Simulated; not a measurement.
# NaAlSi2H3Br: results and run times by method

NaAlSi2H3Br has 8 atoms, and is taken here as neutral and with spin multiplicity 1. A run at the r²SCAN-D4/def2-SVP level (116 basis functions) finished in 3.6 s, on 2 threads of an Arm Neoverse V1. Every run below took under ten seconds.

Neighbour distances include: Al–Br 2.27 Å, Na–Br 3.38 Å, Si–Si 2.25 Å, Al–Si 2.53 to 2.55 Å. Single points, computed with an electronic-structure code. Each run used 2 threads of an Arm Neoverse V1.

| Method | Basis | Energy (hartree) | Wall time | Notes |
| --- | --- | --- | --- | --- |
| r²SCAN-D4 | def2-SVP (116 functions) | −3558.84865 | 3.6 s | no search from other starts |
| HF | STO-3G (57 functions) | −3516.31453 | 0.38 s |  |

No cost ratio is given, since the runs differ in settings.

The r²SCAN-D4/def2-SVP run was launched with `dft run input.yaml --threads 2 --pin off --max-ram 4350MiB --events-out events.jsonl --progress --plain --runs-dir runs`.

Each time is the wall time of a single run on a shared host, where other jobs can slow it. The program was a development build of December 2026, and later builds may differ in speed. Unless noted, its times include a search for a lower state from other starts. Results belong to these settings; their convergence is not shown here.
